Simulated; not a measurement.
# Mg8Ga14Sb2O32 at 2 levels of theory: results, times and hardware

The system is a supercell of composition Mg8Ga14Sb2O32. A run at the r²SCAN level (56 atoms, 1×1×1 shifted k mesh) finished in 27 s, on 7 threads of an Arm Neoverse V2. Every run below took under five minutes.

Starting cell: 56 atoms, edges of 8.360 Å, angles of 90°, 10.43 Å³ per atom. Relaxation of the atoms, computed with an electronic-structure code. Further output: populations. Settings: plane waves to 420 eV with PAW; a 1×1×1 shifted k mesh; no spin polarisation; symmetry off. PBEsol took 82 s on 7 threads of an Arm Neoverse V2. Result: gap 2.15 eV.

Cell: 56 atoms, edges of 8.360 Å, angles of 90°, 10.43 Å³ per atom. Its atoms' positions may differ from those above. Single point with forces, populations and analysis of states, run with an electronic-structure code. Settings: plane waves to 500 eV with PAW; a 1×1×1 shifted k mesh; no spin polarisation; symmetry off. r²SCAN took 27 s on 7 threads of an Arm Neoverse V2. Result: gap 2.40 eV, largest force 0.084 eV/Å.

The r²SCAN run was launched with `dft run in.yaml --threads 7 --pin off --max-ram 13300MiB --runs-dir r --events-out ev --progress --plain`.

Times are wall-clock times, each measured once on a shared host, where other jobs can slow it. The times of the program are those of a development build of December 2026. Gaps lie between the cell's highest filled and lowest empty level on the k mesh. The 1×1×1 mesh is coarse, and a denser one would cost more. The results hold for the settings shown, and need not be converged.
